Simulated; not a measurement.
# How long does CCSD(T) take for CH2NO2?

CH2NO2 (SMILES NC(=O)[O-]) has 6 atoms, and is taken here with a charge of −1 and with spin multiplicity 1. A run at the CCSD(T)/def2-TZVPPD level (188 basis functions) took 7.2 min, on 2 threads of an Arm Neoverse V2.

Neighbour distances: C–O 1.25 to 1.28 Å, C–N 1.40 Å, N–H 1.01 to 1.03 Å. The geometry need not be a minimum. Single points with forces, run with an electronic-structure code. Settings: def2-TZVPPD (188 functions). Each one ran with 2 threads of an Arm Neoverse V2.

| Method | Energy (hartree) | Correlation energy (hartree) | HOMO–LUMO gap (eV) | Wall time | Notes |
| --- | --- | --- | --- | --- | --- |
| PBE-D4 | −244.43107 | – | – | 1.8 s |  |
| r²SCAN-D4 | −244.56359 | – | – | 2.8 s |  |
| PBE0-D4 | −244.42178 | – | 4.99 | 2.1 s |  |
| ωB97M-V | −244.61571 | – | – | 7.0 s |  |
| CCSD(T) | −244.24460 | −0.88859 | – | 7.2 min | 4 frozen orbitals |

At the same numerical settings on the same kind of machine, r²SCAN-D4 took about 1.6 times as long as PBE-D4, ωB97M-V about 4.0 times and CCSD(T) about 250 times.

The CCSD(T) run was launched with `dft run in.yaml --threads 2 --pin off --events-out ev --progress --plain --max-ram 3481MiB`.

Times are wall-clock times, each measured once on a shared host, where other jobs can slow it. The times of the program are those of a development build of December 2026. Unless noted, its times include a search for a lower state from other starts. The results hold for the settings shown, and need not be converged.
